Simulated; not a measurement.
# The cost of calculations on C5H11F2Ga

C5H11F2Ga has 19 atoms, and is taken here with a charge of +1 and with spin multiplicity 2. A run at the CCSD(T)/def2-TZVPP level (419 basis functions) needed 4.2 min, on one NVIDIA H100 GPU and 4 threads of an AMD EPYC 7R13 (Zen 3). Every run below took under five minutes.

Neighbour distances: Ga–F 1.75 Å, Ga–C 1.95 Å, C–C 1.53 Å, C–H 1.09 to 1.10 Å. Single points, computed with an electronic-structure code. Settings: unrestricted. Each one ran with one NVIDIA H100 GPU and 4 threads of an AMD EPYC 7R13 (Zen 3).

| Method | Basis | Energy (hartree) | Correlation energy (hartree) | Wall time | Notes |
| --- | --- | --- | --- | --- | --- |
| PBE-D4 | def2-TZVPP (419 functions) | −2320.84505 | – | 11 s |  |
| r²SCAN-D4 | def2-TZVPP (419 functions) | −2321.37944 | – | 12 s |  |
| B3LYP-D4 | def2-TZVPP (419 functions) | −2321.66130 | – | 7.5 s |  |
| PBE0-D4 | def2-TZVPP (419 functions) | −2320.90207 | – | 7.5 s |  |
| ωB97M-V | def2-TZVPP (419 functions) | −2321.30597 | – | 17 s |  |
| B2PLYP | def2-TZVPP (419 functions) | −2320.91652 | – | 12 s | 16 frozen orbitals |
| MP2 | def2-QZVPP (818 functions) | −2319.74475 | −1.92596 | 24 s | 16 frozen orbitals |
| CCSD(T) | def2-TZVPP (419 functions) | −2319.45235 | −1.69355 | 4.2 min | 16 frozen orbitals |

No ratio to PBE-D4/def2-TZVPP is drawn for the higher levels, because of different settings or searches for a lower state.

The CCSD(T)/def2-TZVPP run was launched with `dft run in.yaml --threads 4 --pin off --events-out ev --progress --plain --max-ram 66560MiB --backend cuda --devices 0, --max-vram 37GiB`.

Each time is the wall time of a single run on a host shared with other jobs, which makes it rough. Other jobs may have used the GPU too. The times of the program are those of a development build of December 2026. Unless noted, its times include a search for a lower state from other starts. Results belong to these settings; their convergence is not shown here.
